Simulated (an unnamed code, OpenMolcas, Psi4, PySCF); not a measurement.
# How long does CCSD(T) take for SnGeH6?

SnGeH6 has 8 atoms, and is taken here as neutral and with spin multiplicity 1. A run at the CCSD(T)/def2-TZVPP level (182 basis functions) finished in 2.1 min in the unnamed code, on 2 threads of an Intel Xeon at 2.5 GHz, building on an earlier run.

Neighbour distances: Sn–Ge 2.59 Å, Sn–H 1.71 Å, Ge–H 1.53 Å. Single points, run with the unnamed code. Settings: no search from other starts; core potential; started from an earlier run. Each run used 2 threads of an Intel Xeon at 2.5 GHz.

| Method | Basis | Energy (hartree) | Correlation energy (hartree) | HOMO–LUMO gap (eV) | Dipole (D) | Wall time | Notes |
| --- | --- | --- | --- | --- | --- | --- | --- |
| LDA | def2-TZVP (134 functions) | −2291.32463 | – | 5.84 | – | 3.0 s |  |
| PBE-D4 | def2-TZVP (134 functions) | −2294.55496 | – | 5.94 | – | 4.7 s |  |
| B97M-V | def2-TZVP (134 functions) | −2294.50609 | – | 6.50 | – | 14 s |  |
| r²SCAN-D4 | def2-TZVP (134 functions) | −2294.95522 | – | 6.57 | 0.11 | 12 s | also forces |
| HF | def2-TZVP (134 functions) | −2292.18949 | – | 12.77 | – | 3.4 s |  |
| B3LYP-D4 | def2-TZVP (134 functions) | −2295.02511 | – | 7.29 | – | 6.0 s |  |
| PBE0-D4 | def2-TZVP (134 functions) | −2294.62848 | – | 7.80 | – | 6.0 s |  |
| ωB97M-V | def2-TZVP (134 functions) | −2294.69626 | – | 11.27 | – | 16 s |  |
| PBE-QIDH | def2-TZVP (134 functions) | −2294.09413 | – | – | – | 12 s | 13 frozen orbitals |
| MP2 | def2-TZVP (134 functions) | −2292.77734 | −0.58781 | – | – | 7.0 s | 13 frozen orbitals |
| RPA@PBE | def2-TZVP (134 functions) | −2293.07024 | −0.93087 | – | – | 9.5 s | 13 frozen orbitals |
| CCSD(T) | def2-TZVPP (182 functions) | −2292.84351 | −0.65294 | – | – | 2.1 min | 13 frozen orbitals |

No ratio to PBE-D4/def2-TZVP is drawn for the higher levels, because of different settings or a start from an earlier run.

Another geometry was used too. Neighbour distances: Sn–Ge 2.60 Å, Sn–H 1.71 Å, Ge–H 1.54 Å. Single points, run with Psi4 1.11. Settings: def2-SVP (88 functions); core potential.

| Method | Energy (hartree) | Correlation energy (hartree) | HOMO–LUMO gap (eV) | Dipole (D) | Notes |
| --- | --- | --- | --- | --- | --- |
| PBE | −2294.27506 | – | 6.13 | 0.10 | also forces |
| r²SCAN | −2294.68524 | – | 6.71 | 0.08 |  |
| HF | −2291.91582 | – | 13.56 | 0.10 |  |
| ωB97M-V | −2294.42161 | – | 11.78 | 0.07 |  |
| B2PLYP | −2293.94537 | – | – | – | 13 frozen orbitals; density fitting for correlation |
| MP2 | −2292.27744 | −0.36162 | – | – | 13 frozen orbitals |
| MP3 | −2292.29774 | −0.38191 | – | – | 13 frozen orbitals |
| CCSD | −2292.31320 | −0.39738 | – | – | 13 frozen orbitals |

MP2 gives 91 % of the correlation energy of CCSD.

The geometry is the same as just above. Single points, run with PySCF 2.14.0.

| Method | Basis | Energy (hartree) | Correlation energy (hartree) | HOMO–LUMO gap (eV) | Dipole (D) | Notes |
| --- | --- | --- | --- | --- | --- | --- |
| PBE | def2-SVP (88 functions) | −2294.27506 | – | 6.13 | 0.10 | core potential |
| r²SCAN | def2-SVP (88 functions) | −2294.68529 | – | 6.71 | 0.08 | core potential |
| HF | def2-SVP (88 functions) | −2291.91582 | – | 13.56 | 0.10 | core potential; also forces |
| PBE0 | def2-SVP (88 functions) | −2294.35243 | – | 8.06 | 0.09 | core potential |
| B2PLYP | def2-SVP (88 functions) | −2293.94538 | – | – | – | 13 frozen orbitals; core potential |
| MP2 | 3-21G (65 functions) | −8065.15652 | −0.11182 | – | – | 27 frozen orbitals; also forces |
| CCSD(T) | def2-SVP (88 functions) | −2292.32378 | −0.40796 | – | – | 13 frozen orbitals; core potential |

The geometry is the same as just above. Single points, run with OpenMolcas 26.06. Settings: def2-SVP (88 functions); core potential. Each one ran with 1 thread of an Intel Xeon 6975P-C (Granite Rapids).

| Method | Energy (hartree) | Correlation energy (hartree) | HOMO–LUMO gap (eV) | Dipole (D) | Notes |
| --- | --- | --- | --- | --- | --- |
| PBE | −2294.27506 | – | 6.13 | 0.10 | also forces |
| r²SCAN | −2294.68512 | – | 6.71 | 0.08 | also forces |
| HF | −2291.91582 | – | 13.56 | 0.10 | also forces |
| PBE0 | −2294.35243 | – | 8.06 | 0.09 | also forces |
| B2PLYP | −2293.94538 | – | – | – | 13 frozen orbitals |
| MP2 | −2292.27744 | −0.36162 | – | – | 13 frozen orbitals |
| CCSD(T) | −2292.32378 | −0.40796 | – | – | 13 frozen orbitals |

MP2 gives 89 % of the correlation energy of CCSD(T).

The CCSD(T)/def2-TZVPP run was launched with `dft run in.yaml --threads 2 --pin off --events-out ev --progress --plain --max-ram 4352MiB`.

Each time is the wall time of a single run on a shared host, where other jobs can slow it. The unnamed code was a development build of December 2026, and later builds may differ in speed. The results hold for the settings shown, and need not be converged.
